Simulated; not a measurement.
# PtSi3 at 7 levels of theory: results, times and hardware

PtSi3 has 4 atoms, and is taken here with a charge of +1 and with spin multiplicity 2. A run at the CCSD(T)/def2-TZVP level (151 basis functions) needed 2.2 min, on 4 threads of an Arm Neoverse N1, building on an earlier run. Every run below took under five minutes.

Neighbour distances: Pt–Si 2.32 to 2.55 Å, Si–Si 2.33 Å. Single points, computed with an electronic-structure code. Settings: def2-TZVP (151 functions); unrestricted; no search from other starts; core potential; started from an earlier run. Hardware for each run: 4 threads of an Arm Neoverse N1.

| Method | Energy (hartree) | Correlation energy (hartree) | Wall time | Notes |
| --- | --- | --- | --- | --- |
| PBE-D4 | −987.21222 | – | 4.6 s | also forces |
| r²SCAN-D4 | −987.55248 | – | 12 s |  |
| CAM-B3LYP-D4 | −987.50669 | – | 8.5 s |  |
| PBE0-D4 | −987.20496 | – | 6.5 s |  |
| r²SCAN0-D4 | −987.45644 | – | 15 s |  |
| RPA@PBE | −985.97812 | −1.11853 | 7.5 s | 15 frozen orbitals |
| CCSD(T) | −985.72128 | −0.79540 | 2.2 min | 15 frozen orbitals |

No ratio to PBE-D4 is drawn for the higher levels, since the runs differ in settings. The T1 diagnostic reaches 0.050, so coupled cluster is less dependable here than usual.

The CCSD(T) run was launched with `dft run in.yaml --threads 4 --pin off --events-out ev --progress --plain --max-ram 3916MiB`.

Each time is the wall time of a single run on a host shared with other jobs, which makes it rough. The times of the program are those of a development build of December 2026. Results belong to these settings; their convergence is not shown here.
